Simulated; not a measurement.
# C3H6O3P2Ru at 5 levels of theory: results, times and hardware

C3H6O3P2Ru has 15 atoms, and is taken here as neutral and with spin multiplicity 3, which need not be its ground state. A run at the PBE0-D4/def2-TZVP level (336 basis functions) took 6.5 s, on one NVIDIA H100 GPU and 2 threads of an AMD EPYC 7R13 (Zen 3), building on an earlier run. Every run below took under ten seconds.

Neighbour distances: Ru–P 2.33 to 2.92 Å, Ru–C 1.86 to 1.95 Å, C–O 1.17 Å, P–H 1.43 to 1.46 Å. Single points, computed with an electronic-structure code. Settings: def2-TZVP (336 functions); unrestricted; no search from other starts; core potential; started from an earlier run. Hardware for each run: one NVIDIA H100 GPU and 2 threads of an AMD EPYC 7R13 (Zen 3).

| Method | Energy (hartree) | Wall time |
| --- | --- | --- |
| LDA | −1116.10219 | 6.0 s |
| PBE-D4 | −1120.81355 | 6.0 s |
| r²SCAN-D4 | −1121.27274 | 6.5 s |
| LC-ωPBE | −1120.98690 | 6.0 s |
| PBE0-D4 | −1120.79176 | 6.5 s |

No ratio to PBE-D4 is drawn for r²SCAN-D4, LC-ωPBE or PBE0-D4, because of a start from an earlier run.

The PBE0-D4 run was launched with `dft run in.yaml --threads 2 --pin off --events-out ev --progress --plain --max-ram 32768MiB --backend cuda --devices 0, --max-vram 18GiB`.

Times are wall-clock times, each measured once on a shared host, where other jobs can slow it. Other jobs may have used the GPU too. The times of the program are those of a development build of December 2026. Results belong to these settings; their convergence is not shown here.
